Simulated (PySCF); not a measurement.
# Timings for C2HoN2S2: revPBE and CAM-B3LYP

C2HoN2S2 has 7 atoms, and is taken here with a charge of +1 and with spin multiplicity 1. A run at the CAM-B3LYP level (125 basis functions) finished in 9.6 s in PySCF, on 2 threads of an Arm Neoverse V2, building on an earlier run. Every run below took under ten seconds.

Neighbour distances: Ho–N 2.06 Å, Ho–C 3.28 Å, C–S 1.55 Å, C–N 1.22 Å. Single points with forces, computed with PySCF 2.14.0. Settings: Ho lcecp-1-SVP with ECP56, N def2-SVP, C def2-SVP, S def2-SVP (125 functions); density fitting; 10 f electrons in the core, outside the multiplicity; started from an earlier run. Each run used 2 threads of an Arm Neoverse V2.
- revPBE: 7.1 s; energy −1019.08546 hartree, HOMO–LUMO gap 2.09 eV
- CAM-B3LYP: 9.6 s; energy −1019.10892 hartree, HOMO–LUMO gap 5.48 eV

No cost ratio is given, because of a start from an earlier run.

The CAM-B3LYP run was launched with `OMP_NUM_THREADS=2 python run.py`.

Each time is the wall time of a single run on a host shared with other jobs, which makes it rough. Results belong to these settings; their convergence is not shown here.
